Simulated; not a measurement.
Timings for CH3Pt: PBE, CCSDT(Q) and more

CH3Pt has 5 atoms, and is taken here with a charge of +1 and with spin multiplicity 1. A run at the CCSDT(Q)/def2-SVP level (61 basis functions) took 84 s, on one NVIDIA H100 GPU and 2 threads of an AMD EPYC 7R13 (Zen 3). Every run below took under five minutes.

Neighbour distances: Pt–C 1.98 Å, C–H 1.09 Å. Single points, computed with an electronic-structure code. Settings: def2-SVP (61 functions); unrestricted; core potential.

Method    Energy (hartree)  Correlation energy (hartree)  Wall time  Hardware                                            Notes
PBE       −158.82532        –                             47 s       1 thread, AMD EPYC 7R13 (Zen 3)
revPBE    −158.92330        –                             44 s       1 thread, AMD EPYC 7R13 (Zen 3)
r²SCAN    −158.86594        –                             2.1 min    1 thread, AMD EPYC 7R13 (Zen 3)                     also forces
HF        −157.68767        –                             5.5 s      1 thread, AMD EPYC 7R13 (Zen 3)
B3LYP     −158.88850        –                             51 s       1 thread, AMD EPYC 7R13 (Zen 3)
PBE0      −158.78561        –                             32 s       1 thread, AMD EPYC 7R13 (Zen 3)                     also forces
ωB97M-V   −158.72331        –                             4.7 min    1 thread, AMD EPYC 7R13 (Zen 3)                     also forces
B2PLYP    −158.55149        –                             34 s       1 thread, AMD EPYC 7R13 (Zen 3)                     5 frozen orbitals
RPA@PBE   −158.22358        −0.56191                      40 s       1 thread, AMD EPYC 7R13 (Zen 3)                     5 frozen orbitals
CCSD(T)   −158.06708        −0.37941                      77 s       1 thread, AMD EPYC 7R13 (Zen 3)                     5 frozen orbitals; also forces
CCSDT(Q)  −158.06959        −0.38191                      84 s       1 × NVIDIA H100 + 2 threads, AMD EPYC 7R13 (Zen 3)  5 frozen orbitals

No ratio to PBE is drawn for the higher levels, because of different hardware or settings or searches for a lower state. ⟨S²⟩ of the unrestricted determinant reaches 0.75, against 0.00 for a pure spin state. CCSDT(Q) lies 2.51 millihartree below CCSD(T). The T1 diagnostic reaches 0.052, so coupled cluster is less dependable here than usual.

The CCSDT(Q) run was launched with:
    dft run in.yaml --threads 2 --pin off --events-out ev --progress --plain --max-ram 24576MiB --backend cuda --devices 0, --max-vram 18GiB

Times are wall-clock times, each measured once on a host shared with other jobs, which makes it rough. Other jobs may have used the GPU too. The program was a development build of December 2026, and later builds may differ in speed. Unless noted, its times include a search for a lower state from other starts. The results hold for the settings shown, and need not be converged.
